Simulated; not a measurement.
# How long does PBE0 take for Al2Si3?

Al2Si3 has 5 atoms, and is taken here with a charge of +1 and with spin multiplicity 2. A run at the PBE0-D4/def2-TZVP level (185 basis functions) took 9.0 s, on 4 threads of an Arm Neoverse V1. Every run below took under a minute.

Neighbour distances: Si–Si 2.32 to 2.37 Å, Al–Si 2.48 to 2.61 Å, Al–Al 2.62 Å. Single points, computed with an electronic-structure code. Settings: def2-TZVP (185 functions); unrestricted; no search from other starts. Each run used 4 threads of an Arm Neoverse V1.

| Method | Energy (hartree) | Wall time | Notes |
| --- | --- | --- | --- |
| PBE-D4 | −1352.37684 | 3.9 s | started from an earlier run |
| r²SCAN-D4 | −1352.92040 | 12 s | started from an earlier run |
| PBE0-D4 | −1352.47408 | 9.0 s |  |

No ratio to PBE-D4 is drawn for r²SCAN-D4 or PBE0-D4, because of different settings or a start from an earlier run.

The PBE0-D4 run was launched with `dft run in.yaml --threads 4 --pin off --events-out ev --progress --plain --max-ram 4787MiB`.

Times are wall-clock times, each measured once on a shared host, where other jobs can slow it. The times of the program are those of a development build of December 2026. Results belong to these settings; their convergence is not shown here.
